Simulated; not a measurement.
How long does CCSD(T) take for C2H3NO2?

C2H3NO2 (SMILES N=C=C(O)O) has 8 atoms, and is taken here as neutral and with spin multiplicity 1. A run at the CCSD(T)/def2-TZVPP level (197 basis functions) needed 2.8 min, on 2 threads of an Arm Neoverse N1. Every run below took under five minutes.

Neighbour distances include: C–O 1.35 to 1.37 Å, C–N 1.23 Å, C–C 1.31 Å, O–H 0.96 Å. Single points, run with an electronic-structure code. Each run used 2 threads of an Arm Neoverse N1.

Method     Basis                       Energy (hartree)  Correlation energy (hartree)  HOMO–LUMO gap (eV)  Dipole (D)  Wall time  Notes
LDA        def2-TZVPP (197 functions)  −281.05095        –                             2.68                –           1.9 s
BLYP-D4    def2-TZVPP (197 functions)  −283.21569        –                             2.85                –           3.4 s
B97M-V     def2-TZVPP (197 functions)  −283.20411        –                             3.48                –           14 s
r²SCAN-D4  def2-TZVPP (197 functions)  −283.11287        –                             3.21                1.28        8.0 s      also forces
BHLYP-D4   def2-TZVPP (197 functions)  −283.10411        –                             7.57                –           4.5 s
HSE06-D4   def2-TZVPP (197 functions)  −282.93593        –                             4.38                –           5.0 s
PBE0-D4    def2-TZVPP (197 functions)  −282.94931        –                             5.17                –           4.7 s
PBE-QIDH   def2-TZVPP (197 functions)  −282.89485        –                             –                   –           9.0 s      5 frozen orbitals
MP2        def2-QZVPP (375 functions)  −282.75547        −1.05107                      –                   –           32 s       5 frozen orbitals
RPA@PBE    def2-TZVPP (197 functions)  −283.13767        −1.50388                      –                   –           9.0 s      5 frozen orbitals
CCSD(T)    def2-TZVPP (197 functions)  −282.72740        −1.03564                      –                   –           2.8 min    5 frozen orbitals

With matching settings and hardware, PBE-QIDH/def2-TZVPP took about 4.7 times as long as LDA/def2-TZVPP, RPA@PBE/def2-TZVPP about 4.7 times and CCSD(T)/def2-TZVPP about 88 times. No ratio to LDA/def2-TZVPP is drawn for r²SCAN-D4/def2-TZVPP or MP2/def2-QZVPP, since the runs differ in settings.

The CCSD(T)/def2-TZVPP run was launched with:
    dft run in.yaml --threads 2 --pin off --events-out ev --progress --plain --max-ram 4352MiB

Times are wall-clock times, each measured once on a host shared with other jobs, which makes it rough. The program was a development build of December 2026, and later builds may differ in speed. Unless noted, its times include a search for a lower state from other starts. The results hold for the settings shown, and need not be converged.
